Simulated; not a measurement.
# The cost of calculations on InGaH2F

InGaH2F (SMILES [F][GaH][InH+]) has 5 atoms, and is taken here with a charge of +1 and with spin multiplicity 1. A run at the r²SCAN-D4/def2-SVP level (82 basis functions) needed 5.4 s, on 1 thread of an AMD EPYC (Zen 3). Every run below took under ten seconds.

Neighbour distances: In–Ga 2.96 Å, Ga–F 1.79 Å, In–H 1.96 Å, Ga–H 1.67 Å. Single points, computed with an electronic-structure code. Each run used 1 thread of an AMD EPYC (Zen 3).

| Method | Basis | Energy (hartree) | HOMO–LUMO gap (eV) | Wall time | Notes |
| --- | --- | --- | --- | --- | --- |
| r²SCAN-D4 | def2-SVP (82 functions) | −2215.46515 | 3.06 | 5.4 s | no search from other starts; core potential |
| HF | STO-3G (52 functions) | −7682.73366 | – | 3.6 s |  |

No cost ratio is given, since the runs differ in settings.

The r²SCAN-D4/def2-SVP run was launched with `dft run input.yaml --threads 1 --pin off --max-ram 2610MiB --events-out events.jsonl --progress --plain --runs-dir runs`.

Times are wall-clock times, each measured once on a host shared with other jobs, which makes it rough. The program was a development build of December 2026, and later builds may differ in speed. Unless noted, its times include a search for a lower state from other starts. Results belong to these settings; their convergence is not shown here.
